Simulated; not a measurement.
# How long does HSE06 take for Al48N47O?

The system is a supercell of composition Al48N47O with a charge of −1 per cell. A run at the HSE06 level (96 atoms, 1×1×1 shifted k mesh) finished in 22 s, on one NVIDIA GB300 GPU and 8 threads of an Arm Neoverse V2.

Cell: 96 atoms, edges of 9.341, 10.787 and 9.967 Å, angles of 90°, 10.46 Å³ per atom. Single points with forces, populations and analysis of states, run with an electronic-structure code. Settings: a 1×1×1 shifted k mesh; no spin polarisation; symmetry off.

| Method | Basis | Gap (eV) | Largest force (eV/Å) | Wall time | Hardware |
| --- | --- | --- | --- | --- | --- |
| PBE | PAW, 420 eV | 1.53 | 0.080 | 3.9 s | 1 × NVIDIA H100 + 4 threads, AMD EPYC 7R13 (Zen 3) |
| r²SCAN | PAW, 500 eV | 1.79 | 0.342 | 7.7 s | 1 × NVIDIA H100 + 4 threads, AMD EPYC 7R13 (Zen 3) |
| HSE06 | PAW, 420 eV | 2.31 | 0.358 | 22 s | 1 × NVIDIA GB300 + 8 threads, Arm Neoverse V2 |

No ratio to PBE is drawn for r²SCAN or HSE06, since the runs differ in hardware or settings. From PBE to HSE06 the gap goes from 1.53 to 2.31 eV.

The HSE06 run was launched with `dft run in.yaml --threads 8 --pin off --max-ram 118750MiB --runs-dir r --events-out ev --progress --plain --backend cuda --devices 0,`.

Each time is the wall time of a single run on a host shared with other jobs, which makes it rough. Other jobs may have used the GPU too. The times of the program are those of a development build of December 2026. Gaps lie between the cell's highest filled and lowest empty level on the k mesh. The results hold for the settings shown, and need not be converged.
